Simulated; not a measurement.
# What PBE and HSE06 cost for W17BiS35

The system is a supercell of composition W17BiS35 with a charge of −1 per cell. A run at the HSE06 level (53 atoms, 1×1×1 shifted k mesh) needed 16 s, on one NVIDIA H100 GPU and 2 threads of an AMD EPYC 7R13 (Zen 3), building on an earlier run. Every run below took under a minute.

Cell: 53 atoms, edges of 9.381, 9.381 and 12.165 Å, angles of 90°, 90° and 120°, 17.49 Å³ per atom. Single points with forces, computed with an electronic-structure code. Settings: a 1×1×1 shifted k mesh; no spin polarisation. Hardware for each run: one NVIDIA H100 GPU and 2 threads of an AMD EPYC 7R13 (Zen 3).

| Method | Basis | Gap (eV) | Largest force (eV/Å) | Wall time | Notes |
| --- | --- | --- | --- | --- | --- |
| PBE | PAW (an earlier set), 550 eV | 0.28 | 0.010 | 2.9 s |  |
| r²SCAN | PAW (an earlier set), 500 eV | 0.34 | 0.339 | 3.3 s |  |
| HSE06 | PAW (an earlier set), 420 eV | – | 0.558 | 16 s | started from an earlier run; also populations and analysis of states |

No ratio to PBE is drawn for r²SCAN or HSE06, since the runs differ in settings. At one k point in this cell, the results of HSE06 may be off.

Each time is the wall time of a single run on a host shared with other jobs, which makes it rough. Other jobs may have used the GPU too. The program was a development build of December 2026, and later builds may differ in speed. Gaps lie between the cell's highest filled and lowest empty level on the k mesh. The 1×1×1 mesh is coarse, and a denser one would cost more. The results hold for the settings shown, and need not be converged.
